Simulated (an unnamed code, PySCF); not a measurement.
# What PBE and PBE0 cost for CBrF3

CBrF3 has 5 atoms, and is taken here as neutral and with spin multiplicity 1. A run at the PBE0-D3(BJ)/ma-def2-TZVP level (192 basis functions) finished in 7.5 s in PySCF, on 1 thread of an Arm Neoverse V1.

Neighbour distances: C–F 1.34 Å. No bond of normal length joins CF3 and Br, which come within 2.74 Å. Single points, computed with PySCF 2.14.0 (with in-house routines). Settings: ma-def2-TZVP (192 functions); density fitting. Each one ran with 1 thread of an Arm Neoverse V1.

| Method | Energy (hartree) | HOMO–LUMO gap (eV) | Dipole (D) | Wall time |
| --- | --- | --- | --- | --- |
| PBE-D3(BJ) | −2911.17146 | 1.29 | 1.28 | 15 s |
| PBE0-D3(BJ) | −2911.23501 | 3.37 | 1.05 | 7.5 s |

With matching settings and hardware, PBE0-D3(BJ) took about 0.50 times as long as PBE-D3(BJ). A ratio under one can come from fewer iterations or a quieter host.

Another geometry was used too. Neighbour distances: C–F 1.30 to 1.31 Å. No bond of normal length joins CF3 and Br, which come within 2.77 Å. Single point, run with the unnamed code. Settings: def2-SVP (88 functions); no search from other starts. r²SCAN-D4 result: energy −2910.93386 hartree.

The r²SCAN-D4/def2-SVP run was launched with `dft run input.yaml --threads 1 --pin off --max-ram 2610MiB --events-out events.jsonl --progress --plain --runs-dir runs`.

Times are wall-clock times, each measured once on a shared host, where other jobs can slow it. The results hold for the settings shown, and need not be converged.
